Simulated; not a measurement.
# The cost of calculations on SiN2H6F2

SiN2H6F2 has 11 atoms, and is taken here as neutral and with spin multiplicity 1. A geometry optimisation at the B3LYP/def2-SVP level (104 basis functions) finished in 53 s, on 2 threads of an Intel Xeon Platinum 8259CL (Cascade Lake). Every run below took under a minute.

Neighbour distances at the start: Si–F 1.62 Å, Si–N 1.70 to 1.77 Å, N–H 1.01 to 1.02 Å, H–H 0.72 Å. No bond of normal length joins SiN2H4F2 and H2, which come within 2.27 Å. Geometry optimisation, run with an electronic-structure code. Settings: def2-SVP (104 functions). B3LYP took 53 s on 2 threads of an Intel Xeon Platinum 8259CL (Cascade Lake). Result: energy −602.14614 hartree, dipole 2.37 D.

Neighbour distances at the start: Si–F 1.63 to 1.64 Å, Si–N 1.70 to 1.78 Å, N–H 1.02 to 1.03 Å, H–H 0.72 Å. No bond of normal length joins SiN2H4F2 and H2, which come within 2.27 Å. Geometry optimisation, computed with an electronic-structure code. Settings: def2-SVP (104 functions). PBE-D4 took 16 s on 2 threads of an Intel Xeon 6975P-C (Granite Rapids). Result: energy −601.64809 hartree, dipole 2.15 D.

The B3LYP run was launched with `dft run input.yaml --threads 2 --pin off --max-ram 3072MiB --backend cpu --events-out ev --progress --plain --runs-dir out`.

Times are wall-clock times, each measured once on a host shared with other jobs, which makes it rough. The program was a development build of December 2026, and later builds may differ in speed. Unless noted, its times include a search for a lower state from other starts. The results hold for the settings shown, and need not be converged.
